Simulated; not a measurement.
# CuBSe2: results and run times by method

The system is a crystal of composition CuBSe2. A run at the HSE06 level (4 atoms, 4×4×4 k mesh) needed 16 s, on 4 threads of an AMD EPYC 9R45 (Zen 5). Every run below took under a minute.

Cell: 4 atoms, space group R3m, edges of 6.448 Å, angles of 32.9°, 17.60 Å³ per atom. Single points with forces and stress, computed with an electronic-structure code. Settings: plane waves to 420 eV with PAW; no spin polarisation. Hardware for each run: 4 threads of an AMD EPYC 9R45 (Zen 5).
- PBE (6×6×6 mesh): 1.0 s; no gap, pressure 2.2 GPa, largest force 0.296 eV/Å
- HSE06 (4×4×4 mesh): 16 s; no gap, pressure 0.6 GPa, largest force 0.410 eV/Å

No cost ratio is given, since the runs differ in settings.

The HSE06 run was launched with `dft run input.yaml --threads 4 --pin off --max-ram 3686MiB --backend cpu --events-out ev --progress --plain --runs-dir out`.

Times are wall-clock times, each measured once on a host shared with other jobs, which makes it rough. The program was a development build of December 2026, and later builds may differ in speed. The 4×4×4 mesh is coarse, and a denser one would cost more. Results belong to these settings; their convergence is not shown here.
